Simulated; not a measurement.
How long does B3LYP take for C24H8ClMnN16?

C24H8ClMnN16 has 50 atoms, and is taken here with a charge of +1 and with spin multiplicity 6, which need not be its ground state. A run at the B3LYP-D4/def2-SVP level (649 basis functions) took 9.5 s, on one NVIDIA H100 GPU and 2 threads of an AMD EPYC 7R13 (Zen 3), building on an earlier run. Every run below took under a minute.

Neighbour distances include: Mn–Cl 2.27 Å, Mn–N 1.99 Å, C–N 1.32 to 1.38 Å, C–C 1.41 to 1.46 Å. Single points, run with an electronic-structure code. Settings: def2-SVP (649 functions); unrestricted; no search from other starts; density fitting. Each one ran with one NVIDIA H100 GPU and 2 threads of an AMD EPYC 7R13 (Zen 3).

Method     Energy (hartree)  Wall time  Notes
LDA        −3385.98667       12 s       started from an earlier run
PBE-D4     −3402.57106       15 s       started from an earlier run
r²SCAN-D4  −3403.93861       13 s       started from an earlier run
B3LYP-D4   −3405.04668       9.5 s      started from an earlier run
PBE0-D4    −3402.59279       12 s

No ratio to PBE-D4 is drawn for r²SCAN-D4, B3LYP-D4 or PBE0-D4, because of different settings or a start from an earlier run.

The B3LYP-D4 run was launched with:
    dft run in.yaml --threads 2 --pin off --events-out ev --progress --plain --max-ram 22528MiB --backend cuda --devices 0, --max-vram 18GiB

Each time is the wall time of a single run on a shared host, where other jobs can slow it. Other jobs may have used the GPU too. The program was a development build of December 2026, and later builds may differ in speed. Results belong to these settings; their convergence is not shown here.
